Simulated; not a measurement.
# C5H8O3: results and run times by method

C5H8O3 (SMILES C=COC(C)C(=O)O) has 16 atoms, and is taken here as neutral and with spin multiplicity 1. A run at the CCSD(T)/def2-SVP level (152 basis functions) needed 56 s, on 4 threads of an Arm Neoverse V1. Every run below took under a minute.

Neighbour distances: C–O 1.20 to 1.41 Å, C–C 1.34 to 1.53 Å, O–H 0.97 Å, C–H 1.09 to 1.11 Å. Single points, run with an electronic-structure code. Each run used 4 threads of an Arm Neoverse V1.
- MP2 (def2-TZVPP, 360 functions; 8 frozen orbitals): 12 s; energy −420.26409 hartree, correlation energy −1.52203 hartree
- CCSD(T) (def2-SVP, 152 functions; 8 frozen orbitals): 56 s; energy −419.57341 hartree, correlation energy −1.32122 hartree

No ratio is drawn from the two times, since the runs differ in settings.

Another geometry was used too. Neighbour distances: C–O 1.20 to 1.40 Å, C–C 1.32 to 1.53 Å, O–H 0.97 Å, C–H 1.07 to 1.10 Å. Single point, run with an electronic-structure code. Settings: def2-SVP (152 functions); no search from other starts. r²SCAN-D4 took 2.2 s on 4 threads of an Arm Neoverse V1. Result: energy −420.46023 hartree.

The CCSD(T)/def2-SVP run was launched with `dft run input.yaml --threads 4 --pin off --max-ram 7830MiB --events-out events.jsonl --progress --plain --runs-dir runs`.

Times are wall-clock times, each measured once on a host shared with other jobs, which makes it rough. The program was a development build of December 2026, and later builds may differ in speed. Unless noted, its times include a search for a lower state from other starts. The results hold for the settings shown, and need not be converged.
